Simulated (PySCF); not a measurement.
# C2H8GeO3S: results and run times by method

C2H8GeO3S (SMILES CS(=O)(=O)C[O][GeH3]) has 15 atoms, and is taken here as neutral and with spin multiplicity 1. An NMR calculation at the PBE0/pcSseg-1 level (190 basis functions) took 38 s in PySCF, on 1 thread of an Intel Xeon Platinum 8488C (Sapphire Rapids). Every run below took under a minute.

Neighbour distances include: Ge–O 1.81 Å, S–O 1.43 to 1.45 Å, C–S 1.81 to 1.82 Å, C–O 1.36 Å. NMR calculations with field gradients, run with PySCF 2.14.0 (with in-house routines). Settings: density fitting. Each run used 1 thread of an Intel Xeon Platinum 8488C (Sapphire Rapids).
- LDA (6-31G*, 136 functions): 26 s; mean C shielding 133.5 ppm, mean H shielding 27.82 ppm, HOMO–LUMO gap 5.75 eV
- PBE0 (pcSseg-1, 190 functions; also fields on a grid): 38 s; mean C shielding 123.4 ppm, mean H shielding 27.74 ppm, HOMO–LUMO gap 8.40 eV

No cost ratio is given, since the runs differ in settings.

Times are wall-clock times, each measured once on a shared host, where other jobs can slow it. The results hold for the settings shown, and need not be converged.
